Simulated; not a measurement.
# What HF and r²SCAN cost for C3H2FGa

C3H2FGa (SMILES FC1C=[C]1[Ga]) has 7 atoms, and is taken here as neutral and with spin multiplicity 1. A run at the r²SCAN-D4/def2-SVP level (98 basis functions) took 2.1 s, on 2 threads of an Intel Xeon Platinum 8259CL (Cascade Lake).

Neighbour distances: Ga–C 2.16 Å, C–F 1.55 Å, C–C 1.34 to 1.50 Å, C–H 1.06 to 1.07 Å. Single points, computed with an electronic-structure code. Each one ran with 2 threads of an Intel Xeon Platinum 8259CL (Cascade Lake).
- r²SCAN-D4 (def2-SVP, 98 functions; no search from other starts): 2.1 s; energy −2139.57053 hartree
- HF (STO-3G, 40 functions): 1.6 s; energy −2112.06345 hartree

No ratio is drawn from the two times, since the runs differ in settings.

The r²SCAN-D4/def2-SVP run was launched with `dft run input.yaml --threads 2 --pin off --max-ram 4350MiB --events-out events.jsonl --progress --plain --runs-dir runs`.

Each time is the wall time of a single run on a shared host, where other jobs can slow it. The times of the program are those of a development build of December 2026. Unless noted, its times include a search for a lower state from other starts. Results belong to these settings; their convergence is not shown here.
